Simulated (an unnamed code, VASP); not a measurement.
# Timings for Ti15: r²SCAN

The system is a slab of composition Ti15. A relaxation of the atoms at the r²SCAN level (15 atoms, 11×5×1 k mesh) finished in 4.4 min in the unnamed code, on 4 threads of an AMD EPYC 9R45 (Zen 5).

Starting cell: 15 atoms, edges of 3.252, 7.271 and 25.180 Å, angles of 90°. Relaxation of the atoms, computed with the unnamed code. Further output: fields on a grid. Settings: plane waves to 500 eV with PAW; an 11×5×1 k mesh; no spin polarisation. r²SCAN took 4.4 min on 4 threads of an AMD EPYC 9R45 (Zen 5). Result: no gap.

Another structure of this composition: 15 atoms, edges of 5.900, 5.900 and 27.029 Å, angles of 90°, 90° and 120°. Single point with forces, stress and fields on a grid, computed with VASP 6.6.1. Settings: plane waves to 520 eV with PAW (Ti_sv); a 6×6×1 k mesh; no spin polarisation; PBE. Result: no gap, largest force 0.885 eV/Å.

The forces show that the atoms are well away from equilibrium.

The r²SCAN run was launched with `dft run input.yaml --threads 4 --pin off --max-ram 10240MiB --backend cpu --events-out ev --progress --plain --runs-dir out`.

Times are wall-clock times, each measured once on a shared host, where other jobs can slow it. The times of the unnamed code are those of a development build of December 2026. Results belong to these settings; their convergence is not shown here.
